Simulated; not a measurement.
# Timings for Hf3BSi4O15: PBE, HSE06 and more

The system is a supercell of composition Hf3BSi4O15 with a charge of +1 per cell. A run at the HSE06 level (23 atoms, 1×1×1 shifted k mesh) finished in 16 s, on one NVIDIA H100 GPU and 2 threads of an AMD EPYC 7R13 (Zen 3), building on an earlier run. Every run below took under a minute.

Cell: 23 atoms, edges of 6.647, 6.647 and 6.015 Å, angles of 90°, 11.55 Å³ per atom. Single points with forces, computed with an electronic-structure code. Settings: a 1×1×1 shifted k mesh; no spin polarisation. Each run used one NVIDIA H100 GPU and 2 threads of an AMD EPYC 7R13 (Zen 3).

| Method | Basis | Gap (eV) | Largest force (eV/Å) | Wall time | Notes |
| --- | --- | --- | --- | --- | --- |
| PBE | PAW (an earlier set), 550 eV | 4.73 | 0.025 | 5.0 s |  |
| r²SCAN | PAW (an earlier set), 500 eV | 5.23 | 0.478 | 5.5 s |  |
| HSE06 | PAW (an earlier set), 420 eV | 6.46 | 0.659 | 16 s | started from an earlier run; also populations and analysis of states |

No ratio to PBE is drawn for r²SCAN or HSE06, since the runs differ in settings.

Times are wall-clock times, each measured once on a shared host, where other jobs can slow it. Other jobs may have used the GPU too. The program was a development build of December 2026, and later builds may differ in speed. Gaps lie between the cell's highest filled and lowest empty level on the k mesh. The 1×1×1 mesh is coarse, and a denser one would cost more. The results hold for the settings shown, and need not be converged.
